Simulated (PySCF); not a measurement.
# C7H6NP at 2 levels of theory: results, times and hardware

C7H6NP (SMILES Cc1cpcc(C#N)c1) has 15 atoms, and is taken here as neutral and with spin multiplicity 1. An NMR calculation at the PBE0/pcseg-1 level (160 basis functions) finished in 21 s in PySCF, on 1 thread of an Arm Neoverse V1.

Neighbour distances: C–P 1.73 Å, C–N 1.15 Å, C–C 1.38 to 1.50 Å, C–H 1.08 to 1.09 Å. NMR calculation, computed with PySCF 2.14.0 (with in-house routines). Settings: pcseg-1 (160 functions); density fitting. PBE0 took 21 s on 1 thread of an Arm Neoverse V1. Result: mean C shielding 68.3 ppm, mean H shielding 26.07 ppm, HOMO–LUMO gap 5.53 eV.

The geometry is the same as above. TDDFT calculation with polarisability, computed with PySCF 2.14.0 (with in-house routines). Settings: IGLO-II (247 functions); density fitting. HCTH407 (6 singlets) took 56 s on 1 thread of an Arm Neoverse V1. Result: lowest singlet excitation 4.25 eV, HOMO–LUMO gap 3.84 eV.

Each time is the wall time of a single run on a host shared with other jobs, which makes it rough. The results hold for the settings shown, and need not be converged.
